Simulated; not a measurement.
# Timings for Be2ZrTe4: PBEsol and r²SCAN

The system is a crystal of composition Be2ZrTe4. A relaxation of cell and atoms at the r²SCAN+rVV10 level (7 atoms, 8×8×8 k mesh) finished in 4.0 min, on 4 threads of an Arm Neoverse V2. Every run below took under five minutes.

Starting cell: 7 atoms, space group R3m, edges of 13.547 Å, angles of 16.6°, 25.13 Å³ per atom. Relaxation of cell and atoms, run with an electronic-structure code. Settings: plane waves to 500 eV with PAW; an 8×8×8 k mesh; no spin polarisation. r²SCAN+rVV10 took 4.0 min on 4 threads of an Arm Neoverse V2. Result: relaxed volume 27.40 Å³/atom, no gap.

Starting cell: 7 atoms, space group R3m, edges of 13.451 Å, angles of 17.6°, 27.61 Å³ per atom. Relaxation of cell and atoms, run with an electronic-structure code. Further output: fields on a grid. Settings: plane waves to 420 eV with PAW; a 6×6×6 k mesh; no spin polarisation. PBEsol took 2.9 min on 4 threads of an Arm Neoverse V2. Result: relaxed volume 25.13 Å³/atom, no gap.

The r²SCAN+rVV10 run was launched with `dft run input.yaml --threads 4 --pin off --max-ram 4608MiB --backend cpu --events-out ev --progress --plain --runs-dir out`.

Each time is the wall time of a single run on a host shared with other jobs, which makes it rough. The times of the program are those of a development build of December 2026. The results hold for the settings shown, and need not be converged.
